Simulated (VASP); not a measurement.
# What PBE and HSE06 cost for ThN

The system is a crystal of composition ThN. A run at the HSE06 level (2 atoms, 6×6×6 k mesh) needed 84 min in VASP, with 1 MPI rank on an AMD EPYC (Zen 3).

Cell: 2 atoms, space group F-43m, edges of 3.930 Å, angles of 60°, 21.46 Å³ per atom. Single points, computed with VASP 6.6.1. Settings: plane waves to 520 eV with PAW (N, Th); no spin polarisation.
- PBE (10×10×10 mesh): 64 s with 1 MPI rank on an AMD EPYC 7R43 (Zen 3); no gap, pressure 0.3 GPa
- r²SCAN (10×10×10 mesh; also populations): 75 s with 1 MPI rank on an Intel Xeon 6975P-C (Granite Rapids); no gap, pressure 0.2 GPa
- HSE06 (6×6×6 mesh): 84 min with 1 MPI rank on an AMD EPYC (Zen 3); no gap, pressure 1.0 GPa

No ratio to PBE is drawn for r²SCAN or HSE06, since the runs differ in hardware and settings. The times of r²SCAN and HSE06 include a first step with PBE, which took 18 s and 22 s.

Each step of the HSE06 run was launched with `mpirun -np 1 vasp_std > vasp.out`.

Times are wall-clock times, each measured once on a host shared with other jobs, which makes it rough. The results hold for the settings shown, and need not be converged.
